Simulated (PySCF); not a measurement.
C5H6FGaO: results and run times by method

C5H6FGaO has 14 atoms, and is taken here as neutral and with spin multiplicity 1. An NMR calculation at the PBE0/pcSseg-1 level (190 basis functions) finished in 35 s in PySCF, on 1 thread of an Arm Neoverse V1. Every run below took under a minute.

Neighbour distances include: Ga–O 2.33 Å, Ga–C 2.00 to 2.03 Å, C–F 1.33 Å, C–O 1.33 to 1.40 Å. NMR calculations, computed with PySCF 2.14.0 (with in-house routines). Settings: pcSseg-1 (190 functions); density fitting. Hardware for each run: 1 thread of an Arm Neoverse V1.

Method  Mean C shielding (ppm)  Mean H shielding (ppm)  HOMO–LUMO gap (eV)  Wall time  Notes
KT2     81.8                    28.03                   3.66                19 s       continuum solvent, dichloromethane
PBE0    76.6                    28.22                   5.45                35 s       also field gradients and fields on a grid

No cost ratio is given, since the runs differ in settings.

Times are wall-clock times, each measured once on a host shared with other jobs, which makes it rough. Results belong to these settings; their convergence is not shown here.
